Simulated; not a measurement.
# Timings for Si12O24Cl: PBE, HSE06 and more

The system is a supercell of composition Si12O24Cl with a charge of −1 per cell. A run at the HSE06 level (37 atoms, 1×1×1 shifted k mesh) took 14 s, on 8 threads of an Intel Xeon Platinum 8488C (Sapphire Rapids), building on an earlier run. Every run below took under a minute.

Cell: 37 atoms, edges of 7.454, 7.454 and 10.042 Å, angles of 70.3°, 70.3° and 71.4°, 13.00 Å³ per atom. Single points with forces, run with an electronic-structure code. Settings: a 1×1×1 shifted k mesh; no spin polarisation. Hardware for each run: 8 threads of an Intel Xeon Platinum 8488C (Sapphire Rapids).

| Method | Basis | Gap (eV) | Largest force (eV/Å) | Wall time | Notes |
| --- | --- | --- | --- | --- | --- |
| LDA | PAW (an earlier set), 420 eV | 4.75 | 0.438 | 2.2 s |  |
| PBE | PAW (an earlier set), 550 eV | 5.02 | 0.008 | 2.4 s |  |
| r²SCAN | PAW (an earlier set), 500 eV | 5.62 | 0.454 | 3.5 s |  |
| HSE06 | PAW (an earlier set), 420 eV | 6.63 | 0.533 | 14 s | started from an earlier run; also populations and analysis of states |

No ratio to PBE is drawn for r²SCAN or HSE06, since the runs differ in settings. From LDA to HSE06 the gap goes from 4.75 to 6.63 eV.

The HSE06 run was launched with `dft run input.yaml --threads 8 --pin off --max-ram 19783MiB --backend cpu --events-out ev --progress --plain --runs-dir out`.

Times are wall-clock times, each measured once on a shared host, where other jobs can slow it. The times of the program are those of a development build of December 2026. Gaps lie between the cell's highest filled and lowest empty level on the k mesh. The 1×1×1 mesh is coarse, and a denser one would cost more. Results belong to these settings; their convergence is not shown here.
